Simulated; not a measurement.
# What PBE and r²SCAN cost for Ca3Sn3N2

The system is a crystal of composition Ca3Sn3N2. A run at the r²SCAN level (8 atoms, 8×8×4 k mesh) finished in 25 s, on 1 thread of an Intel Xeon 6975P-C (Granite Rapids).

Cell: 8 atoms, space group P4/mmm, edges of 3.677, 3.677 and 13.246 Å, angles of 90°, 22.39 Å³ per atom. Single points with forces and stress, run with an electronic-structure code. Settings: no spin polarisation. Each one ran with 1 thread of an Intel Xeon 6975P-C (Granite Rapids).

| Method | Basis | k mesh | Gap (eV) | Pressure (GPa) | Largest force (eV/Å) | Wall time |
| --- | --- | --- | --- | --- | --- | --- |
| PBE | PAW, 420 eV | 6×6×2 | none | −0.4 | 0.072 | 5.9 s |
| r²SCAN | PAW, 500 eV | 8×8×4 | none | −1.2 | 0.211 | 25 s |

No ratio is drawn from the two times, since the runs differ in settings.

The r²SCAN run was launched with `dft run input.yaml --threads 1 --pin off --max-ram 2560MiB --backend cpu --events-out ev --progress --plain --runs-dir out`.

Each time is the wall time of a single run on a host shared with other jobs, which makes it rough. The program was a development build of December 2026, and later builds may differ in speed. The results hold for the settings shown, and need not be converged.
